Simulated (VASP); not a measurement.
# The cost of calculations on Si2Sb5Se

The system is a crystal of composition Si2Sb5Se. A run at the r²SCAN level (8 atoms, 6×6×6 k mesh) took 14 min in VASP, with 1 MPI rank on an Intel Xeon.

Cell: 8 atoms, space group I4/m, edges of 6.700 Å, angles of 102.3°, 102.3° and 125°, 27.32 Å³ per atom. Single points with forces and stress, run with VASP 6.6.1. Settings: a 6×6×6 k mesh; no spin polarisation. Each run used 1 MPI rank on an Intel Xeon.

| Method | Basis | Gap (eV) | Pressure (GPa) | Largest force (eV/Å) | Wall time |
| --- | --- | --- | --- | --- | --- |
| PBE | PAW (Sb, Se, Si), 500 eV | none | 0.1 | 0.045 | 3.1 min |
| r²SCAN | PAW (Sb, Se, Si), 550 eV | none | −0.9 | 0.190 | 14 min |

No cost ratio is given, since the runs differ in settings. The time of r²SCAN includes a first step with PBE, which took 3.7 min.

Each step of the r²SCAN run was launched with `mpirun -np 1 vasp_std > vasp.out`.

Times are wall-clock times, each measured once on a shared host, where other jobs can slow it. The results hold for the settings shown, and need not be converged.
